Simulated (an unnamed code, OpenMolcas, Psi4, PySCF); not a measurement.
# The cost of calculations on C2H5O

C2H5O (SMILES [CH2-]OC) has 8 atoms, and is taken here with a charge of −1 and with spin multiplicity 1. A run at the CCSD(T)/def2-TZVPPD level (199 basis functions) needed 46 s in the unnamed code, on 2 threads of an Intel Xeon Platinum 8488C (Sapphire Rapids).

Neighbour distances: C–O 1.38 to 1.47 Å, C–H 1.10 to 1.11 Å. Single points, computed with the unnamed code. Settings: def2-TZVPPD (199 functions). Each one ran with 2 threads of an Intel Xeon Platinum 8488C (Sapphire Rapids).

| Method | Energy (hartree) | Correlation energy (hartree) | HOMO–LUMO gap (eV) | Wall time | Notes |
| --- | --- | --- | --- | --- | --- |
| PBE-D4 | −154.23107 | – | – | 1.7 s |  |
| r²SCAN-D4 | −154.32466 | – | – | 3.4 s |  |
| B3LYP-D4 | −154.43288 | – | – | 2.5 s |  |
| PBE0-D4 | −154.23540 | – | 2.79 | 3.0 s |  |
| ωB97M-V | −154.34299 | – | – | 6.0 s |  |
| CCSD(T) | −154.11128 | −0.66654 | – | 46 s | 3 frozen orbitals |

On like hardware and at like settings, r²SCAN-D4 took about 2.0 times as long as PBE-D4, ωB97M-V about 3.5 times and CCSD(T) about 27 times. The highest filled level lies above zero in at least one run, where the extra charge is then held only by the finite basis.

Another geometry was used too. Neighbour distances: C–O 1.37 to 1.46 Å, C–H 1.11 to 1.12 Å. Single points, run with PySCF 2.14.0 (with in-house routines). Settings: ma-def2-TZVP (135 functions); density fitting. Each run used 1 thread of an Arm Neoverse V1.

| Method | Energy (hartree) | HOMO–LUMO gap (eV) |
| --- | --- | --- |
| PBE-D3(BJ) | −154.23123 | 0.94 |
| r²SCAN-D3(BJ) | −154.32458 | 1.48 |
| HF | −153.44298 | 5.81 |
| B3LYP-D3(BJ) | −154.43148 | 1.93 |

No ratio to PBE-D3(BJ) is drawn for r²SCAN-D3(BJ) or B3LYP-D3(BJ), because of different settings or a very short run. The highest filled level lies above zero in at least one run, where the extra charge is then held only by the finite basis.

Another geometry was used too. Neighbour distances: C–O 1.37 to 1.53 Å, C–H 1.11 to 1.14 Å. Single points, computed with OpenMolcas 26.06. Each run used 1 thread of an AMD EPYC 9R45 (Zen 5).

| Method | Basis | Energy (hartree) | Correlation energy (hartree) | HOMO–LUMO gap (eV) | Notes |
| --- | --- | --- | --- | --- | --- |
| r²SCAN | pcseg-1 (67 functions) | −154.21139 | – | 3.55 | also forces |
| HF | def2-SVP (67 functions) | −153.24758 | – | 11.05 | also forces |
| PBE0 | def2-SVP (67 functions) | −154.03032 | – | 4.98 | also forces |
| CISD | 6-311G (54 functions) | −153.65989 | −0.32406 | – | 3 frozen orbitals |
| CCSD(T) | cc-pV(D+d)Z (67 functions) | −153.90843 | −0.53531 | – | 3 frozen orbitals; RICD fitting |

No ratio to r²SCAN/pcseg-1 is drawn for PBE0/def2-SVP, CISD/6-311G or CCSD(T)/cc-pV(D+d)Z, since the runs differ in settings. The highest filled level lies above zero in at least one run, where the extra charge is then held only by the finite basis.

The geometry is the same as just above. Single points, run with Psi4 1.11. Settings: def2-SVPD (103 functions).

| Method | Energy (hartree) | Correlation energy (hartree) | HOMO–LUMO gap (eV) | Notes |
| --- | --- | --- | --- | --- |
| r²SCAN | −154.14819 | – | 2.87 |  |
| PBE0 | −154.06090 | – | 3.73 |  |
| CCSD(T) | −153.83851 | −0.56838 | – | 3 frozen orbitals |

The highest filled level lies above zero in at least one run, where the extra charge is then held only by the finite basis.

The CCSD(T)/def2-TZVPPD run was launched with `dft run in.yaml --threads 2 --pin off --events-out ev --progress --plain --max-ram 4352MiB`.

Each time is the wall time of a single run on a shared host, where other jobs can slow it. The times of the unnamed code are those of a development build of December 2026. Unless noted, its times include a search for a lower state from other starts. The results hold for the settings shown, and need not be converged.
